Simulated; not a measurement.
# How long does B2PLYP take for C2H7GaOSi?

C2H7GaOSi (SMILES [SiH3]OC=[CH][GaH2]) has 12 atoms, and is taken here as neutral and with spin multiplicity 3, which need not be its ground state. A run at the B2PLYP/def2-TZVPD level (274 basis functions) finished in 1.8 min, on 4 threads of an Arm Neoverse V1.

Neighbour distances include: Ga–C 1.98 Å, Si–O 1.64 Å, C–O 1.37 Å, C–C 1.33 Å. Single point with forces, run with an electronic-structure code. Settings: def2-TZVPD (274 functions); unrestricted. B2PLYP (17 frozen orbitals) took 1.8 min on 4 threads of an Arm Neoverse V1. Result: energy −2369.27430 hartree.

Another geometry was used too. Neighbour distances include: Ga–Si 2.84 Å, Ga–C 1.91 Å, Si–O 1.70 Å, Si–C 2.26 Å. No bond of normal length joins C2H6GaOSi and H, which come within 1.81 Å. The geometry need not be a minimum. Single point with forces, run with an electronic-structure code. Settings: def2-SVP (127 functions); unrestricted. PBEsol took 9.0 s on 4 threads of an Arm Neoverse V1. Result: energy −2365.99208 hartree, dipole 1.89 D.

The B2PLYP/def2-TZVPD run was launched with `dft run in.yaml --threads 4 --pin off --events-out ev --progress --plain --max-ram 10444MiB`.

Each time is the wall time of a single run on a host shared with other jobs, which makes it rough. The program was a development build of December 2026, and later builds may differ in speed. Unless noted, its times include a search for a lower state from other starts. Results belong to these settings; their convergence is not shown here.
